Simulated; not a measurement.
# How long does PBE0 take for Si2H4TeClF?

Si2H4TeClF (SMILES F[SiH]([TeH])[SiH2]Cl) has 9 atoms, and is taken here as neutral and with spin multiplicity 1. A geometry optimisation at the PBE0/def2-SVP level (114 basis functions) needed 1.8 min, on 2 threads of an Intel Xeon Platinum 8488C (Sapphire Rapids).

Neighbour distances at the start include: Si–Te 2.45 Å, Si–Cl 2.07 Å, Si–Si 2.21 Å, Si–F 1.68 Å. Geometry optimisation, run with an electronic-structure code. Settings: def2-SVP (114 functions); core potential. PBE0 took 1.8 min on 2 threads of an Intel Xeon Platinum 8488C (Sapphire Rapids). Result: energy −1408.67889 hartree, dipole 0.41 D.

Neighbour distances at the start include: Si–Te 2.50 Å, Si–Cl 2.09 Å, Si–Si 2.35 Å, Si–F 1.65 Å. Geometry optimisation, run with an electronic-structure code. Settings: def2-SVP (114 functions); core potential. PBE-D4 took 29 s on 1 thread of an Arm Neoverse V1. Result: energy −1408.57259 hartree, dipole 0.34 D.

The PBE0 run was launched with `dft run input.yaml --threads 2 --pin off --max-ram 3072MiB --backend cpu --events-out ev --progress --plain --runs-dir out`.

Times are wall-clock times, each measured once on a shared host, where other jobs can slow it. The program was a development build of December 2026, and later builds may differ in speed. Unless noted, its times include a search for a lower state from other starts. Results belong to these settings; their convergence is not shown here.
